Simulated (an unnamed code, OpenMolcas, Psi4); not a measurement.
# What PBE and CCSD(T) cost for InSiH4F

InSiH4F has 7 atoms, and is taken here with a charge of +1 and with spin multiplicity 2. A run at the CCSD(T)/def2-SVP level (78 basis functions) finished in 53 s in the unnamed code, on 1 thread of an Arm Neoverse V2.

Neighbour distances: In–Si 2.56 Å, In–F 1.97 Å, In–H 1.71 Å, Si–H 1.49 Å. Single points, computed with the unnamed code. Settings: def2-SVP (78 functions); unrestricted; core potential. Hardware for each run: 1 thread of an Arm Neoverse V2.

| Method | Energy (hartree) | Correlation energy (hartree) | Wall time | Notes |
| --- | --- | --- | --- | --- |
| PBE | −581.10197 | – | 11 s |  |
| revPBE | −581.31292 | – | 11 s |  |
| r²SCAN | −581.34878 | – | 24 s |  |
| HF | −579.39332 | – | 5.7 s |  |
| B3LYP | −581.43574 | – | 12 s |  |
| HSE06 | −581.10933 | – | 13 s |  |
| PBE0 | −581.12114 | – | 13 s |  |
| PBE-QIDH | −580.70479 | – | 20 s | 10 frozen orbitals |
| MP2 | −579.75660 | −0.36328 | 6.6 s | 10 frozen orbitals |
| RPA@PBE | −579.99982 | −0.67121 | 16 s | 10 frozen orbitals |
| CCSD(T) | −579.80547 | −0.41215 | 53 s | 10 frozen orbitals |

No ratio to PBE is drawn for the higher levels, because of different settings or searches for a lower state. MP2 gives 88 % of the correlation energy of CCSD(T).

The geometry is the same as above. Single points, computed with Psi4 1.11. Settings: def2-SVP (78 functions); unrestricted; core potential.

| Method | Energy (hartree) | Correlation energy (hartree) | Hardware | Notes |
| --- | --- | --- | --- | --- |
| PBE | −581.10195 | – | 1 thread, Intel Xeon Platinum 8259CL (Cascade Lake) | also forces |
| r²SCAN | −581.34891 | – | 1 thread, Intel Xeon Platinum 8259CL (Cascade Lake) |  |
| HF | −579.39332 | – | 1 thread, AMD EPYC 9R45 (Zen 5) | also forces |
| PBE0 | −581.12112 | – | 1 thread, Intel Xeon 6975P-C (Granite Rapids) |  |
| B2PLYP | −580.85906 | – | 1 thread, Intel Xeon Platinum 8259CL (Cascade Lake) | 10 frozen orbitals; density fitting for correlation |
| MP2 | −579.75660 | −0.36328 | 1 thread, AMD EPYC 9R45 (Zen 5) | 10 frozen orbitals |
| MP3 | −579.77717 | −0.38385 | 1 thread, Intel Xeon Platinum 8259CL (Cascade Lake) | 10 frozen orbitals |
| CCSD | −579.79518 | −0.40186 | 1 thread, AMD EPYC 9R45 (Zen 5) | 10 frozen orbitals |

No ratio to PBE is drawn for the higher levels, since the runs differ in hardware or settings. MP2 gives 90 % of the correlation energy of CCSD.

The geometry is the same as above. Single points, run with OpenMolcas 26.06. Settings: def2-SVP (78 functions); core potential. Hardware for each run: 1 thread of an AMD EPYC 7R43 (Zen 3).

| Method | Energy (hartree) | Notes |
| --- | --- | --- |
| PBE | −581.10196 | unrestricted |
| r²SCAN | −581.34869 | unrestricted |
| HF | −579.39332 | unrestricted |
| PBE0 | −581.12113 | unrestricted |
| CCSD(T) | −579.80544 | 10 frozen orbitals; restricted open-shell |

The CCSD(T) (unnamed code) run was launched with `dft run molecule.yaml --threads 1 --pin off --max-ram 3480MiB --events-out events.jsonl --progress --plain --runs-dir runs`.

Times are wall-clock times, each measured once on a shared host, where other jobs can slow it. The unnamed code was a development build of December 2026, and later builds may differ in speed. Unless noted, its times include a search for a lower state from other starts. The results hold for the settings shown, and need not be converged.
